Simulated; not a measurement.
# What BLYP and CCSD(T) cost for AsNH4S

AsNH4S (SMILES N[AsH]S) has 7 atoms, and is taken here as neutral and with spin multiplicity 1. A run at the CCSD(T)/def2-TZVPP level (177 basis functions) took 57 s, on 2 threads of an Arm Neoverse V1. Every run below took under a minute.

Neighbour distances include: As–S 2.24 Å, As–N 1.84 Å, As–H 1.53 Å, S–H 1.34 Å. Single points, run with an electronic-structure code. Hardware for each run: 2 threads of an Arm Neoverse V1.

| Method | Basis | Energy (hartree) | Correlation energy (hartree) | HOMO–LUMO gap (eV) | Dipole (D) | Wall time | Notes |
| --- | --- | --- | --- | --- | --- | --- | --- |
| BLYP-D4 | def2-TZVPP (177 functions) | −2691.31696 | – | 4.69 | – | 2.0 s |  |
| revPBE-D4 | def2-TZVPP (177 functions) | −2691.03069 | – | 4.79 | – | 1.9 s |  |
| B97M-V | def2-TZVPP (177 functions) | −2690.75630 | – | 5.38 | – | 8.5 s |  |
| r²SCAN-D4 | def2-TZVPP (177 functions) | −2691.21383 | – | 5.22 | 1.94 | 4.9 s | also forces |
| HSE06-D4 | def2-TZVPP (177 functions) | −2690.80072 | – | 6.01 | – | 3.5 s |  |
| PBE0-D4 | def2-TZVPP (177 functions) | −2690.80951 | – | 6.79 | – | 2.8 s |  |
| r²SCAN0-D4 | def2-TZVPP (177 functions) | −2691.18694 | – | 7.07 | – | 5.0 s |  |
| PBE-QIDH | def2-TZVPP (177 functions) | −2690.38849 | – | – | – | 5.5 s | 15 frozen orbitals |
| MP2 | def2-QZVPP (336 functions) | −2689.60191 | −0.98045 | – | – | 18 s | 15 frozen orbitals |
| RPA@PBE | def2-TZVPP (177 functions) | −2689.58478 | −1.07282 | – | – | 4.2 s | 15 frozen orbitals |
| CCSD(T) | def2-TZVPP (177 functions) | −2689.28628 | −0.72478 | – | – | 57 s | 15 frozen orbitals |

At the same numerical settings on the same kind of machine, PBE-QIDH/def2-TZVPP took about 2.7 times as long as BLYP-D4/def2-TZVPP, RPA@PBE/def2-TZVPP about 2.0 times and CCSD(T)/def2-TZVPP about 28 times. No ratio to BLYP-D4/def2-TZVPP is drawn for r²SCAN-D4/def2-TZVPP or MP2/def2-QZVPP, since the runs differ in settings.

The CCSD(T)/def2-TZVPP run was launched with `dft run in.yaml --threads 2 --pin off --events-out ev --progress --plain --max-ram 4352MiB`.

Each time is the wall time of a single run on a shared host, where other jobs can slow it. The program was a development build of December 2026, and later builds may differ in speed. Unless noted, its times include a search for a lower state from other starts. The results hold for the settings shown, and need not be converged.
